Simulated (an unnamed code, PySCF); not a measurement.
Timings for C2H7OSi: r²SCAN and more

C2H7OSi (SMILES [CH2]CO[SiH3]) has 11 atoms, and is taken here as neutral and with spin multiplicity 2.

Neighbour distances include: Si–O 1.62 Å, C–O 1.39 Å, C–C 1.47 Å, Si–H 1.45 to 1.47 Å. Single points, computed with the unnamed code. Settings: unrestricted. Hardware for each run: 2 threads of an Arm Neoverse V1.

Method     Basis                    Energy (hartree)  Wall time  Notes
r²SCAN-D4  def2-SVP (95 functions)  −444.76172        2.7 s      no search from other starts
HF         STO-3G (31 functions)    −438.27743        0.14 s

No cost ratio is given, since the runs differ in settings.

Another geometry was used too. Neighbour distances include: Si–O 1.66 Å, C–O 1.40 Å, C–C 1.48 Å, Si–H 1.49 to 1.50 Å. Single point, run with PySCF 2.14.0 (with in-house routines). Settings: def2-TZVP (172 functions); unrestricted; density fitting; ωB97X-D3(BJ). Result: energy −445.24841 hartree, dipole 1.04 D.

The r²SCAN-D4/def2-SVP run was launched with:
    dft run input.yaml --threads 2 --pin off --max-ram 4350MiB --events-out events.jsonl --progress --plain --runs-dir runs

Times are wall-clock times, each measured once on a shared host, where other jobs can slow it. The times of the unnamed code are those of a development build of December 2026. Unless noted, its times include a search for a lower state from other starts. Results belong to these settings; their convergence is not shown here.
